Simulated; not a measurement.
# C2H4OSi at 6 levels of theory: results, times and hardware

C2H4OSi has 8 atoms, and is taken here as neutral and with spin multiplicity 1. A run at the CCSD(T)/def2-TZVPP level (191 basis functions) took 57 s, on 2 threads of an Arm Neoverse V2.

Neighbour distances: Si–C 1.75 Å, C–O 1.34 to 1.41 Å, C–H 1.09 to 1.10 Å. Single points, run with an electronic-structure code. Settings: def2-TZVPP (191 functions). Each one ran with 2 threads of an Arm Neoverse V2.
- PBE-D4: 2.6 s; energy −442.96767 hartree
- r²SCAN-D4: 5.5 s; energy −443.17689 hartree
- B3LYP-D4: 3.2 s; energy −443.32693 hartree
- PBE0-D4: 3.1 s; energy −442.99554 hartree, HOMO–LUMO gap 2.97 eV
- ωB97M-V: 9.5 s; energy −443.21340 hartree
- CCSD(T) (8 frozen orbitals): 57 s; energy −442.54356 hartree, correlation energy −0.73204 hartree

With matching settings and hardware, r²SCAN-D4 took about 2.2 times as long as PBE-D4, ωB97M-V about 3.7 times and CCSD(T) about 22 times.

The CCSD(T) run was launched with `dft run in.yaml --threads 2 --pin off --events-out ev --progress --plain --max-ram 4352MiB`.

Times are wall-clock times, each measured once on a shared host, where other jobs can slow it. The times of the program are those of a development build of December 2026. Unless noted, its times include a search for a lower state from other starts. The results hold for the settings shown, and need not be converged.
